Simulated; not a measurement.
# What PBE and CCSD(T) cost for C8Ir2O8

C8Ir2O8 has 18 atoms, and is taken here as neutral and with spin multiplicity 1. A run at the CCSD(T)/def2-SVP level (288 basis functions) needed 48 s, on one NVIDIA H100 GPU and 2 threads of an AMD EPYC 7R13 (Zen 3), building on an earlier run. Every run below took under a minute.

Neighbour distances: Ir–Ir 2.87 Å, Ir–C 1.93 to 1.94 Å, C–O 1.16 Å. Single points, run with an electronic-structure code. Settings: no search from other starts; core potential; started from an earlier run. Each one ran with one NVIDIA H100 GPU and 2 threads of an AMD EPYC 7R13 (Zen 3).

| Method | Basis | Energy (hartree) | Correlation energy (hartree) | HOMO–LUMO gap (eV) | Wall time | Notes |
| --- | --- | --- | --- | --- | --- | --- |
| PBE-D4 | def2-SVP (288 functions) | −1114.11151 | – | 2.69 | 3.3 s |  |
| r²SCAN-D4 | def2-TZVP (576 functions) | −1115.68256 | – | 2.94 | 4.5 s | density fitting |
| PBE0-D4 | def2-SVP (288 functions) | −1113.89736 | – | 4.32 | 2.6 s |  |
| MP2 | def2-TZVP (576 functions) | −1113.47782 | −4.16838 | – | 4.4 s | 16 frozen orbitals |
| CCSD(T) | def2-SVP (288 functions) | −1111.59644 | −3.43641 | – | 48 s | 16 frozen orbitals |

No ratio to PBE-D4/def2-SVP is drawn for the higher levels, because of different settings or a start from an earlier run.

The CCSD(T)/def2-SVP run was launched with `dft run in.yaml --threads 2 --pin off --events-out ev --progress --plain --max-ram 22528MiB --backend cuda --devices 0, --max-vram 18GiB`.

Times are wall-clock times, each measured once on a shared host, where other jobs can slow it. Other jobs may have used the GPU too. The times of the program are those of a development build of December 2026. Results belong to these settings; their convergence is not shown here.
